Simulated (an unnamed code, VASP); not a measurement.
# ZnP2Te: results and run times by method

The system is a crystal of composition ZnP2Te. A relaxation of cell and atoms at the r²SCAN+rVV10 level (8 atoms, 6×6×6 k mesh) needed 2.0 min in the unnamed code, on 2 threads of an AMD EPYC 7R13 (Zen 3).

Starting cell: 8 atoms, space group I-42d, edges of 7.283 Å, angles of 134.8°, 134.8° and 65.9°, 23.96 Å³ per atom. Relaxation of cell and atoms, run with the unnamed code. Settings: plane waves to 500 eV with PAW; a 6×6×6 k mesh; no spin polarisation. r²SCAN+rVV10 took 2.0 min on 2 threads of an AMD EPYC 7R13 (Zen 3). Result: relaxed volume 24.28 Å³/atom, no gap.

The cell is the same as at the start above. Single point with forces and stress, computed with VASP 6.6.1. Settings: plane waves to 500 eV with PAW (P, Te, Zn); a 6×6×6 k mesh; no spin polarisation; PBEsol. Result: no gap, pressure 0.1 GPa, largest force 0.010 eV/Å.

The r²SCAN+rVV10 run was launched with `dft run input.yaml --threads 2 --pin off --max-ram 20275MiB --backend cpu --events-out ev --progress --plain --runs-dir out`.

Each time is the wall time of a single run on a host shared with other jobs, which makes it rough. The unnamed code was a development build of December 2026, and later builds may differ in speed. The results hold for the settings shown, and need not be converged.
